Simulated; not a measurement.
The cost of calculations on SiAsH5O

SiAsH5O (SMILES O[SiH2][AsH2]) has 8 atoms, and is taken here as neutral and with spin multiplicity 1. A run at the CCSD(T)/def2-TZVPP level (191 basis functions) took 58 s, on 2 threads of an AMD EPYC 7B13 (Zen 3). Every run below took under a minute.

Neighbour distances include: Si–As 2.35 Å, Si–O 1.65 Å, As–H 1.52 Å, Si–H 1.49 Å. Single points, computed with an electronic-structure code. Each one ran with 2 threads of an AMD EPYC 7B13 (Zen 3).

Method      Basis                       Energy (hartree)  Correlation energy (hartree)  HOMO–LUMO gap (eV)  Dipole (D)  Wall time  Notes
LDA         def2-TZVPP (191 functions)  −2598.66141       –                             5.34                –           1.1 s
BLYP-D4     def2-TZVPP (191 functions)  −2603.72314       –                             5.37                –           2.0 s
B97M-V      def2-TZVPP (191 functions)  −2603.17730       –                             5.92                –           6.5 s
r²SCAN-D4   def2-TZVPP (191 functions)  −2603.61543       –                             6.07                1.60        4.2 s      also forces
HSE06-D4    def2-TZVPP (191 functions)  −2603.20547       –                             6.57                –           3.1 s
PBE0-D4     def2-TZVPP (191 functions)  −2603.21447       –                             7.33                –           2.8 s
r²SCAN0-D4  def2-TZVPP (191 functions)  −2603.58752       –                             7.74                –           4.6 s
PBE-QIDH    def2-TZVPP (191 functions)  −2602.79409       –                             –                   –           4.7 s      15 frozen orbitals
MP2         def2-QZVPP (366 functions)  −2602.01586       −0.95647                      –                   –           16 s       15 frozen orbitals
RPA@PBE     def2-TZVPP (191 functions)  −2602.00142       −1.05193                      –                   –           3.7 s      15 frozen orbitals
CCSD(T)     def2-TZVPP (191 functions)  −2601.69829       −0.69728                      –                   –           58 s       15 frozen orbitals

With matching settings and hardware, PBE-QIDH/def2-TZVPP took about 4.1 times as long as LDA/def2-TZVPP, RPA@PBE/def2-TZVPP about 3.2 times and CCSD(T)/def2-TZVPP about 50 times. No ratio to LDA/def2-TZVPP is drawn for r²SCAN-D4/def2-TZVPP or MP2/def2-QZVPP, since the runs differ in settings.

The CCSD(T)/def2-TZVPP run was launched with:
    dft run in.yaml --threads 2 --pin off --events-out ev --progress --plain --max-ram 4352MiB

Times are wall-clock times, each measured once on a host shared with other jobs, which makes it rough. The program was a development build of December 2026, and later builds may differ in speed. Unless noted, its times include a search for a lower state from other starts. The results hold for the settings shown, and need not be converged.
